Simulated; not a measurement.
What PBE and HSE06 cost for W32Se65

The system is a supercell of composition W32Se65. A run at the HSE06 level (97 atoms, 1×1×1 shifted k mesh) needed 73 s, on one NVIDIA H100 GPU and 4 threads of an AMD EPYC 7R13 (Zen 3), building on an earlier run.

Cell: 97 atoms, edges of 13.000, 13.000 and 12.826 Å, angles of 90°, 90° and 120°, 19.35 Å³ per atom. Single points with forces, run with an electronic-structure code. Settings: no spin polarisation. Hardware for each run: one NVIDIA H100 GPU and 4 threads of an AMD EPYC 7R13 (Zen 3).

Method  Basis                         k mesh         Gap (eV)  Largest force (eV/Å)  Wall time  Notes
PBE     PAW (an earlier set), 420 eV  2×2×2 shifted  0.88      0.096                 33 s       started from an earlier run; also populations and analysis of states
r²SCAN  PAW (an earlier set), 500 eV  1×1×1 shifted  1.05      0.499                 8.6 s
HSE06   PAW (an earlier set), 420 eV  1×1×1 shifted  1.42      0.656                 73 s       started from an earlier run; also populations and analysis of states

No ratio to PBE is drawn for r²SCAN or HSE06, since the runs differ in settings.

Each time is the wall time of a single run on a shared host, where other jobs can slow it. Other jobs may have used the GPU too. The times of the program are those of a development build of December 2026. Gaps lie between the cell's highest filled and lowest empty level on the k mesh. Results belong to these settings; their convergence is not shown here.
